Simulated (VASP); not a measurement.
# NbMoO4: results and run times by method

The system is a crystal of composition NbMoO4. A run at the r²SCAN level (6 atoms, 5×5×7 k mesh) needed 4.1 min in VASP, with 1 MPI rank on an Intel Xeon (Emerald Rapids).

Cell: 6 atoms, space group Cmmm, edges of 4.763, 4.763 and 3.146 Å, angles of 90°, 90° and 90.7°, 11.89 Å³ per atom. Single points with forces and stress, run with VASP 6.6.1.
- PBE+U (plane waves to 600 eV with PAW (Mo_sv, Nb_sv, O); 6×6×8 mesh; U = 4.38 eV on Mo; spin-polarised; also populations): 4.8 min with 1 MPI rank on an Intel Xeon Platinum 8488C (Sapphire Rapids); no gap, pressure 4.3 GPa, largest force 1.659 eV/Å, net moment 2.99 μB
- PBEsol+U (plane waves to 600 eV with PAW (Mo_sv, Nb_sv, O); 6×6×8 mesh; U = 4.38 eV on Mo; spin-polarised; also populations and fields on a grid): 10 min with 1 MPI rank on an AMD EPYC 7R13 (Zen 3); no gap, pressure −2.7 GPa, largest force 1.467 eV/Å, net moment 2.97 μB
- r²SCAN (plane waves to 580 eV with PAW (Mo_sv, Nb_sv, O); 5×5×7 mesh; no spin polarisation; also field gradients): 4.1 min with 1 MPI rank on an Intel Xeon (Emerald Rapids); no gap, pressure −7.9 GPa, largest force 0.334 eV/Å

No ratio to PBE+U is drawn for r²SCAN, since the runs differ in hardware and settings. The time of r²SCAN includes a first step with PBE, which took 59 s. A busy host probably lengthened the runs of PBE+U and PBEsol+U.

Each step of the r²SCAN run was launched with `mpirun -np 1 vasp_std > vasp.out`.

Each time is the wall time of a single run on a shared host, where other jobs can slow it. The results hold for the settings shown, and need not be converged.
